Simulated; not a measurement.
# What HF and r²SCAN cost for MgAlNH3OF

MgAlNH3OF (SMILES [NH2][Al]([F])[Mg][OH]) has 8 atoms, and is taken here as neutral and with spin multiplicity 1. A run at the r²SCAN-D4/def2-SVP level (93 basis functions) needed 4.8 s, on 1 thread of an Intel Xeon at 2.5 GHz (Skylake/Cascade Lake). Every run below took under ten seconds.

Neighbour distances include: Mg–Al 2.46 Å, Al–F 1.66 Å, Al–N 1.78 Å, Mg–O 1.68 Å. Single points, run with an electronic-structure code. Each run used 1 thread of an Intel Xeon at 2.5 GHz (Skylake/Cascade Lake).

| Method | Basis | Energy (hartree) | Wall time | Notes |
| --- | --- | --- | --- | --- |
| r²SCAN-D4 | def2-SVP (93 functions) | −673.79093 | 4.8 s | no search from other starts |
| HF | STO-3G (36 functions) | −663.54878 | 0.51 s |  |

No cost ratio is given, since the runs differ in settings.

The r²SCAN-D4/def2-SVP run was launched with `dft run input.yaml --threads 1 --pin off --max-ram 2610MiB --events-out events.jsonl --progress --plain --runs-dir runs`.

Times are wall-clock times, each measured once on a host shared with other jobs, which makes it rough. The times of the program are those of a development build of December 2026. Unless noted, its times include a search for a lower state from other starts. Results belong to these settings; their convergence is not shown here.
